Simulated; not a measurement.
TiSiH3O4I3 at 10 levels of theory: results, times and hardware

TiSiH3O4I3 has 12 atoms, and is taken here as neutral and with spin multiplicity 1. A run at the CCSD(T)/def2-TZVPP level needed 50 s, on one NVIDIA H100 GPU and 4 threads of an AMD EPYC 7R13 (Zen 3).

Neighbour distances include: Ti–I 2.54 to 2.57 Å, Ti–Si 3.33 Å, Ti–O 1.72 Å, Si–O 1.63 to 1.68 Å. Single points, run with an electronic-structure code. Settings: def2-TZVPP; core potential.

Method     Energy (hartree)  Dipole (D)  Wall time  Hardware                                                 Notes
LDA        −2328.88260       2.24        10 s       8 threads, Intel Xeon at 2.5 GHz (Skylake/Cascade Lake)  also forces
PBE-D4     −2334.72956       2.28        13 s       8 threads, Intel Xeon at 2.5 GHz (Skylake/Cascade Lake)  also forces
B97M-V     −2334.99717       2.20        42 s       8 threads, Intel Xeon at 2.5 GHz (Skylake/Cascade Lake)  also forces
r²SCAN-D4  −2335.59346       2.33        22 s       8 threads, Intel Xeon at 2.5 GHz (Skylake/Cascade Lake)  also forces
B3LYP-D4   −2335.76425       2.21        37 s       8 threads, Intel Xeon at 2.5 GHz (Skylake/Cascade Lake)  also forces
PBE0-D4    −2334.82646       2.25        33 s       8 threads, Intel Xeon at 2.5 GHz (Skylake/Cascade Lake)  also forces
ωB97M-V    −2335.19974       2.41        67 s       8 threads, Intel Xeon at 2.5 GHz (Skylake/Cascade Lake)  also forces
PBE-QIDH   −2334.13108       –           48 s       8 threads, Intel Xeon at 2.5 GHz (Skylake/Cascade Lake)
MP2        −2332.14801       –           45 s       8 threads, Intel Xeon at 2.5 GHz (Skylake/Cascade Lake)
CCSD(T)    −2332.14144       –           50 s       1 × NVIDIA H100 + 4 threads, AMD EPYC 7R13 (Zen 3)

At the same numerical settings on the same kind of machine, r²SCAN-D4 took about 1.6 times as long as PBE-D4, and ωB97M-V about 5.0 times. No ratio to PBE-D4 is drawn for PBE-QIDH, MP2 or CCSD(T), since the runs differ in hardware or settings.

The MP2 run was launched with:
    dft run input.yaml --threads 8 --pin off --max-ram 18432MiB --backend cpu --events-out ev --progress --plain --runs-dir out

Each time is the wall time of a single run on a host shared with other jobs, which makes it rough. Other jobs may have used the GPU too. The times of the program are those of a development build of December 2026. Unless noted, its times include a search for a lower state from other starts. The results hold for the settings shown, and need not be converged.
